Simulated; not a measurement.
# What r²SCAN and HSE06 cost for Ga32As31Se

The system is a supercell of composition Ga32As31Se with a charge of −1 per cell. A run at the HSE06 level (64 atoms, 1×1×1 shifted k mesh) needed 62 s, on one NVIDIA GB300 GPU and 8 threads of an Arm Neoverse V2. Every run below took under five minutes.

Cell: 64 atoms, edges of 11.320 Å, angles of 90°, 22.67 Å³ per atom. Single points with forces, populations and analysis of states, run with an electronic-structure code. Settings: a 1×1×1 shifted k mesh; no spin polarisation; symmetry off. Each run used one NVIDIA GB300 GPU and 8 threads of an Arm Neoverse V2.
- r²SCAN (plane waves to 500 eV with PAW): 7.9 s; gap 0.44 eV, largest force 0.040 eV/Å
- HSE06 (plane waves to 420 eV with PAW): 62 s; largest force 0.038 eV/Å

No ratio is drawn from the two times, since the runs differ in settings. At one k point in this cell, the results of HSE06 may be off.

The HSE06 run was launched with `dft run in.yaml --threads 8 --pin off --max-ram 118750MiB --runs-dir r --events-out ev --progress --plain --backend cuda --devices 0,`.

Each time is the wall time of a single run on a shared host, where other jobs can slow it. Other jobs may have used the GPU too. The program was a development build of December 2026, and later builds may differ in speed. Gaps lie between the cell's highest filled and lowest empty level on the k mesh. The results hold for the settings shown, and need not be converged.
